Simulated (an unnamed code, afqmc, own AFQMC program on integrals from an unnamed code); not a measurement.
# GeN at 16 levels of theory: results, times and hardware

GeN has 2 atoms, and is taken here with a charge of +1 and with spin multiplicity 3, which need not be its ground state. A run at the full CI/cc-pVDZ level (41 basis functions) finished in 43 s in the unnamed code, on one NVIDIA H100 GPU and 2 threads of an AMD EPYC 7R13 (Zen 3).

Neighbour distances: Ge–N 1.90 Å. The geometry need not be a minimum. Single points, computed with the unnamed code.

| Method | Basis | Energy (hartree) | Correlation energy (hartree) | Wall time | Hardware | Notes |
| --- | --- | --- | --- | --- | --- | --- |
| PBE | cc-pVTZ (73 functions) | −2130.97591 | – | 8.5 s | 1 thread, Arm Neoverse N1 | unrestricted |
| B97M-V | cc-pVTZ (73 functions) | −2130.95040 | – | 31 s | 1 thread, Arm Neoverse N1 | unrestricted |
| r²SCAN | cc-pVTZ (73 functions) | −2131.30645 | – | 30 s | 1 thread, Arm Neoverse N1 | unrestricted |
| HF | cc-pVTZ (73 functions) | −2129.50024 | – | 8.5 s | 1 thread, Arm Neoverse N1 | unrestricted |
| B3LYP | cc-pVTZ (73 functions) | −2131.40019 | – | 9.0 s | 1 thread, Arm Neoverse N1 | unrestricted |
| PBE0 | cc-pVTZ (73 functions) | −2131.02587 | – | 8.0 s | 1 thread, Arm Neoverse N1 | unrestricted |
| ωB97M-V | cc-pVTZ (73 functions) | −2131.22914 | – | 39 s | 1 thread, Arm Neoverse N1 | unrestricted |
| B2PLYP | cc-pVTZ (73 functions) | −2130.90511 | – | 17 s | 1 thread, Arm Neoverse N1 | 15 frozen orbitals; unrestricted |
| MP2 | def2-SVP (46 functions) | −2129.27091 | −0.14495 | 6.5 s | 1 thread, Arm Neoverse N1 | 15 frozen orbitals; unrestricted |
| RPA@PBE | cc-pVTZ (73 functions) | −2129.83343 | −0.36954 | 14 s | 1 thread, Arm Neoverse N1 | 15 frozen orbitals; unrestricted |
| SC-NEVPT2(4,4) | cc-pVDZ (41 functions) | −2129.56092 | – | 3.2 s | 1 thread, AMD EPYC 7R13 (Zen 3) | frozen core; restricted open-shell |
| CCSD(T) | cc-pVTZ (73 functions) | −2129.72087 | −0.22063 | 56 s | 1 thread, Arm Neoverse N1 | 15 frozen orbitals; unrestricted |
| CCSDT(Q) | cc-pVTZ (73 functions) | −2129.72263 | −0.22239 | 2.3 min | 1 thread, Arm Neoverse N1 | 15 frozen orbitals; unrestricted |
| CCSDTQ | cc-pVDZ (41 functions) | −2129.59712 | −0.18347 | 44 s | 1 × NVIDIA H100 + 2 threads, AMD EPYC 7R13 (Zen 3) | 15 frozen orbitals; unrestricted |
| full CI | cc-pVDZ (41 functions) | −2129.59704 | – | 43 s | 1 × NVIDIA H100 + 2 threads, AMD EPYC 7R13 (Zen 3) | 15 frozen orbitals; restricted open-shell |

No ratio to PBE/cc-pVTZ is drawn for the higher levels, because of different hardware or settings or searches for a lower state. CCSDT(Q)/cc-pVTZ lies 1.76 millihartree below CCSD(T)/cc-pVTZ.

Another geometry was used too. Neighbour distances: Ge–N 1.74 Å. Single point, run with afqmc (an in-house AFQMC program). Settings: cc-pVTZ (73 functions); unrestricted; 8 correlated electrons; integrals made beforehand; AFQMC/CISD (phaseless, with the CISD trial state; statistical error 0.17 millihartree). Result: energy −2129.71000 hartree.

The full CI/cc-pVDZ run was launched with `dft run in.yaml --threads 2 --pin off --events-out ev --progress --plain --max-ram 24576MiB --backend cuda --devices 0, --max-vram 18GiB`.

Each time is the wall time of a single run on a host shared with other jobs, which makes it rough. Other jobs may have used the GPU too. The times of the unnamed code are those of a development build of December 2026. Unless noted, its times include a search for a lower state from other starts. The results hold for the settings shown, and need not be converged.
